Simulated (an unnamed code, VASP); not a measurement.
# What PBE and r²SCAN cost for Li10Zn3Ge4O16

The system is a periodic cell of composition Li10Zn3Ge4O16. A run at the r²SCAN level (33 atoms, 4×3×2 k mesh) finished in 4.1 min in the unnamed code, on 1 thread of an Arm Neoverse V2. Every run below took under ten minutes.

Cell: 33 atoms, space group P1, edges of 5.374, 6.491 and 11.056 Å, angles of 92°, 91.9° and 91.5°, 11.67 Å³ per atom. Single points with forces, stress, populations and field gradients, run with the unnamed code. Settings: a 4×3×2 k mesh; no spin polarisation. Hardware for each run: 1 thread of an Arm Neoverse V2.

| Method | Basis | Gap (eV) | Pressure (GPa) | Largest force (eV/Å) | Wall time |
| --- | --- | --- | --- | --- | --- |
| PBE | PAW, 420 eV | 2.81 | −0.5 | 0.220 | 2.3 min |
| r²SCAN | PAW, 500 eV | 3.33 | −5.1 | 0.626 | 4.1 min |

No ratio is drawn from the two times, since the runs differ in settings.

The cell is the same as above. Single point with forces, stress and field gradients, run with VASP 6.6.1. Settings: plane waves to 720 eV with PAW (Ge_d, Li_sv, O, Zn); a 4×3×2 k mesh; no spin polarisation. r²SCAN result: gap 3.33 eV, pressure −4.9 GPa, largest force 0.523 eV/Å.

The forces show that the atoms are well away from equilibrium.

The r²SCAN (unnamed code) run was launched with `dft run input.yaml --threads 1 --pin off --max-ram 2560MiB --backend cpu --events-out ev --progress --plain --runs-dir out`.

Each time is the wall time of a single run on a host shared with other jobs, which makes it rough. The times of the unnamed code are those of a development build of December 2026. Gaps are read on the k mesh, which can miss the band edges. The results hold for the settings shown, and need not be converged.
